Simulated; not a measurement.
# What PBEsol and HSE06 cost for Li32TeSe15

The system is a periodic cell of composition Li32TeSe15. A run at the HSE06 level (96 atoms, 1×1×1 k mesh) took 33 s, on one NVIDIA GB200 GPU and 8 threads of an Arm Neoverse V2. Every run below took under a minute.

Cell: 96 atoms, space group Cmmm, edges of 11.953 Å, angles of 90°, 17.79 Å³ per atom. Single point with forces, populations and analysis of states, run with an electronic-structure code. Settings: plane waves to 420 eV with PAW; a 1×1×1 k mesh; no spin polarisation. HSE06 took 33 s on one NVIDIA GB200 GPU and 8 threads of an Arm Neoverse V2. Result: gap 3.61 eV, largest force 0.017 eV/Å.

Starting cell: 96 atoms, space group P1, edges of 11.954 Å, angles of 90°, 17.79 Å³ per atom. Relaxation of the atoms and part of the cell, computed with an electronic-structure code. Further output: populations. Settings: plane waves to 420 eV with PAW; a 1×1×1 shifted k mesh; no spin polarisation; symmetry off. PBEsol took 5.8 s on one NVIDIA GB200 GPU and 8 threads of an Arm Neoverse V2. Result: relaxed volume 17.79 Å³/atom, gap 3.28 eV.

The HSE06 run was launched with `dft run in.yaml --threads 8 --pin off --max-ram 118750MiB --runs-dir r --events-out ev --progress --plain --backend cuda --devices 0, --max-vram 170GiB`.

Times are wall-clock times, each measured once on a shared host, where other jobs can slow it. Other jobs may have used the GPU too. The program was a development build of December 2026, and later builds may differ in speed. Gaps are read on the k mesh, which can miss the band edges. The results hold for the settings shown, and need not be converged.
